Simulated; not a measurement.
Si50H54: results and run times by method

Si50H54 has 104 atoms, and is taken here as neutral and with spin multiplicity 3, which need not be its ground state. A run at the PBE0-D4/def2-SVP level (1170 basis functions) took 2.0 min, on one NVIDIA H100 GPU and 11 threads of an AMD EPYC 7R13 (Zen 3). Every run below took under five minutes.

Neighbour distances: Si–Si 2.34 to 2.37 Å, Si–H 1.51 Å. Single points, computed with an electronic-structure code. Settings: def2-SVP (1170 functions); unrestricted; no search from other starts; density fitting. Each one ran with one NVIDIA H100 GPU and 11 threads of an AMD EPYC 7R13 (Zen 3).

Method   Energy (hartree)  Wall time  Notes
PBE-D4   −14496.22448      33 s       started from an earlier run
PBE0-D4  −14497.66380      2.0 min

No cost ratio is given, since the runs differ in settings.

The PBE0-D4 run was launched with:
    dft run in.yaml --threads 11 --pin off --events-out ev --progress --plain --max-ram 174080MiB --backend cuda --devices 0, --max-vram 75GiB

Times are wall-clock times, each measured once on a host shared with other jobs, which makes it rough. The times of the program are those of a development build of December 2026. The results hold for the settings shown, and need not be converged.
